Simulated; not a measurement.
# How long does PBE0 take for NiI2?

NiI2 has 3 atoms, and is taken here as neutral and with spin multiplicity 1. A run at the PBE0-D4/def2-TZVP level (145 basis functions) finished in 2.3 s, on 4 threads of an Arm Neoverse V2, building on an earlier run. Every run below took under ten seconds.

Neighbour distances: I–I 2.93 Å, Ni–I 2.27 Å. Single points, computed with an electronic-structure code. Settings: def2-TZVP (145 functions); no search from other starts; core potential; started from an earlier run. Hardware for each run: 4 threads of an Arm Neoverse V2.

| Method | Energy (hartree) | HOMO–LUMO gap (eV) | Dipole (D) | Wall time | Notes |
| --- | --- | --- | --- | --- | --- |
| PBE-D4 | −2103.51707 | – | 3.64 | 1.6 s | also forces |
| B97M-V | −2103.38801 | 0.28 | – | 5.0 s |  |
| r²SCAN-D4 | −2103.96774 | 0.17 | – | 3.0 s |  |
| BHLYP-D4 | −2103.54317 | 3.77 | – | 5.5 s |  |
| PBE0-D4 | −2103.52151 | 2.42 | – | 2.3 s |  |

No ratio to PBE-D4 is drawn for the higher levels, since the runs differ in settings.

The PBE0-D4 run was launched with `dft run in.yaml --threads 4 --pin off --events-out ev --progress --plain --max-ram 3916MiB`.

Each time is the wall time of a single run on a shared host, where other jobs can slow it. The times of the program are those of a development build of December 2026. The results hold for the settings shown, and need not be converged.
